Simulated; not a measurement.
# How long does CCSD(T) take for C2H6FNSi?

C2H6FNSi (SMILES CC1(F)N[SiH2]1) has 11 atoms, and is taken here as neutral and with spin multiplicity 1. A run at the CCSD(T)/def2-TZVPP level (250 basis functions) took 2.2 min, on 4 threads of an Arm Neoverse V1. Every run below took under five minutes.

Neighbour distances include: Si–N 1.71 Å, Si–C 1.86 Å, C–F 1.39 Å, C–N 1.43 Å. Single points, run with an electronic-structure code. Hardware for each run: 4 threads of an Arm Neoverse V1.

| Method | Basis | Energy (hartree) | Correlation energy (hartree) | HOMO–LUMO gap (eV) | Dipole (D) | Wall time | Notes |
| --- | --- | --- | --- | --- | --- | --- | --- |
| LDA | def2-TZVPP (250 functions) | −521.00618 | – | 4.71 | – | 1.2 s |  |
| BLYP-D4 | def2-TZVPP (250 functions) | −523.93165 | – | 4.70 | – | 1.9 s |  |
| B97M-V | def2-TZVPP (250 functions) | −523.86752 | – | 5.18 | – | 8.0 s |  |
| r²SCAN-D4 | def2-TZVPP (250 functions) | −523.84109 | – | 5.25 | 2.50 | 4.1 s | also forces |
| HSE06-D4 | def2-TZVPP (250 functions) | −523.59625 | – | 6.04 | – | 2.9 s |  |
| LC-ωPBE | def2-TZVPP (250 functions) | −523.75659 | – | 11.61 | – | 2.4 s |  |
| PBE0-D4 | def2-TZVPP (250 functions) | −523.61485 | – | 6.81 | – | 2.5 s |  |
| PBE-QIDH | def2-TZVPP (250 functions) | −523.48966 | – | – | – | 5.5 s | 9 frozen orbitals |
| MP2 | def2-QZVPP (478 functions) | −523.12262 | −0.98672 | – | – | 20 s | 9 frozen orbitals |
| RPA@PBE | def2-TZVPP (250 functions) | −523.53912 | −1.48561 | – | – | 5.5 s | 9 frozen orbitals |
| CCSD(T) | def2-TZVPP (250 functions) | −523.10569 | −0.98972 | – | – | 2.2 min | 9 frozen orbitals |

On like hardware and at like settings, PBE-QIDH/def2-TZVPP took about 4.6 times as long as LDA/def2-TZVPP, RPA@PBE/def2-TZVPP about 4.6 times and CCSD(T)/def2-TZVPP about 110 times. No ratio to LDA/def2-TZVPP is drawn for r²SCAN-D4/def2-TZVPP or MP2/def2-QZVPP, since the runs differ in settings.

The CCSD(T)/def2-TZVPP run was launched with `dft run in.yaml --threads 4 --pin off --events-out ev --progress --plain --max-ram 10444MiB`.

Times are wall-clock times, each measured once on a shared host, where other jobs can slow it. The times of the program are those of a development build of December 2026. Unless noted, its times include a search for a lower state from other starts. Results belong to these settings; their convergence is not shown here.
